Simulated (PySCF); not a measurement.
# The cost of calculations on CH9NSi5

CH9NSi5 (SMILES N#C[SiH]1[SiH2][SiH2][SiH2][SiH2]1) has 16 atoms, and is taken here as neutral and with spin multiplicity 1. An NMR calculation at the PBE0/pcSseg-1 level (199 basis functions) took 23 s in PySCF, on 1 thread of an Arm Neoverse V2. Every run below took under a minute.

Neighbour distances: Si–Si 2.34 to 2.35 Å, Si–C 1.86 Å, C–N 1.15 Å, Si–H 1.46 to 1.47 Å. NMR calculations, computed with PySCF 2.14.0 (with in-house routines). Settings: density fitting.

| Method | Basis | Mean C shielding (ppm) | Mean H shielding (ppm) | HOMO–LUMO gap (eV) | Wall time | Hardware | Notes |
| --- | --- | --- | --- | --- | --- | --- | --- |
| B97-D | 6-31G* (136 functions) | 85.6 | 28.74 | 4.89 | 26 s | 1 thread, Intel Xeon 6975P-C (Granite Rapids) | continuum solvent, chloroform |
| B3LYP | 6-31G* (136 functions) | 81.3 | 28.76 | 6.27 | 17 s | 1 thread, Intel Xeon 6975P-C (Granite Rapids) | continuum solvent, chloroform; also field gradients |
| PBE0 | pcSseg-1 (199 functions) | 62.9 | 27.94 | 6.32 | 23 s | 1 thread, Arm Neoverse V2 |  |

No ratio to B97-D/6-31G* is drawn for B3LYP/6-31G* or PBE0/pcSseg-1, since the runs differ in hardware or settings.

Each time is the wall time of a single run on a shared host, where other jobs can slow it. Results belong to these settings; their convergence is not shown here.
